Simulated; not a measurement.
# How long does CCSD(T) take for CH3ClN2Si?

CH3ClN2Si (SMILES N[SiH]1N=C1Cl) has 8 atoms, and is taken here as neutral and with spin multiplicity 1. A run at the CCSD(T)/def2-TZVPP level (219 basis functions) finished in 97 s, on 2 threads of an AMD EPYC 7R32. Every run below took under five minutes.

Neighbour distances include: C–Cl 1.73 Å, Si–N 1.68 to 1.78 Å, Si–C 1.77 Å, C–N 1.28 Å. Single points, run with an electronic-structure code. Each one ran with 2 threads of an AMD EPYC 7R32.

| Method | Basis | Energy (hartree) | Correlation energy (hartree) | HOMO–LUMO gap (eV) | Dipole (D) | Wall time | Notes |
| --- | --- | --- | --- | --- | --- | --- | --- |
| BLYP-D4 | def2-TZVPP (219 functions) | −899.15331 | – | 3.72 | – | 2.6 s |  |
| revPBE-D4 | def2-TZVPP (219 functions) | −899.01958 | – | 3.72 | – | 2.4 s |  |
| B97M-V | def2-TZVPP (219 functions) | −898.97470 | – | 4.31 | – | 9.0 s |  |
| r²SCAN-D4 | def2-TZVPP (219 functions) | −899.04822 | – | 4.11 | 4.07 | 6.0 s | also forces |
| HSE06-D4 | def2-TZVPP (219 functions) | −898.72190 | – | 5.24 | – | 4.1 s |  |
| LC-ωPBE | def2-TZVPP (219 functions) | −898.86093 | – | 11.06 | – | 3.2 s |  |
| PBE0-D4 | def2-TZVPP (219 functions) | −898.74374 | – | 6.02 | – | 3.8 s |  |
| B2PLYP | def2-TZVPP (219 functions) | −898.81801 | – | – | – | 7.0 s | 13 frozen orbitals |
| MP2 | def2-QZVPP (401 functions) | −897.97447 | −0.92849 | – | – | 21 s | 13 frozen orbitals |
| RPA@PBE | def2-TZVPP (219 functions) | −898.33516 | −1.38012 | – | – | 5.5 s | 13 frozen orbitals |
| CCSD(T) | def2-TZVPP (219 functions) | −897.95165 | −0.93478 | – | – | 97 s | 13 frozen orbitals |

On like hardware and at like settings, B2PLYP/def2-TZVPP took about 2.7 times as long as BLYP-D4/def2-TZVPP, RPA@PBE/def2-TZVPP about 2.1 times and CCSD(T)/def2-TZVPP about 37 times. No ratio to BLYP-D4/def2-TZVPP is drawn for r²SCAN-D4/def2-TZVPP or MP2/def2-QZVPP, since the runs differ in settings.

The CCSD(T)/def2-TZVPP run was launched with `dft run in.yaml --threads 2 --pin off --events-out ev --progress --plain --max-ram 4352MiB`.

Each time is the wall time of a single run on a shared host, where other jobs can slow it. The times of the program are those of a development build of December 2026. Unless noted, its times include a search for a lower state from other starts. The results hold for the settings shown, and need not be converged.
